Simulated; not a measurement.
# The cost of calculations on Mg2Si2

Mg2Si2 has 4 atoms, and is taken here as neutral and with spin multiplicity 3, which need not be its ground state. A run at the PBE0-D4/def2-TZVPD level (156 basis functions) finished in 7.5 s, on 4 threads of an Arm Neoverse V2.

Neighbour distances: Si–Si 2.30 Å, Mg–Si 2.60 to 2.62 Å. Single points, run with an electronic-structure code. Settings: def2-TZVPD (156 functions); unrestricted; no search from other starts. Each run used 4 threads of an Arm Neoverse V2.
- PBE-D4 (started from an earlier run): 2.5 s; energy −978.54926 hartree
- r²SCAN-D4 (started from an earlier run): 12 s; energy −978.96890 hartree
- PBE0-D4: 7.5 s; energy −978.62341 hartree

No ratio to PBE-D4 is drawn for r²SCAN-D4 or PBE0-D4, because of different settings or a start from an earlier run.

The PBE0-D4 run was launched with `dft run in.yaml --threads 4 --pin off --events-out ev --progress --plain --max-ram 3916MiB`.

Times are wall-clock times, each measured once on a shared host, where other jobs can slow it. The times of the program are those of a development build of December 2026. Results belong to these settings; their convergence is not shown here.
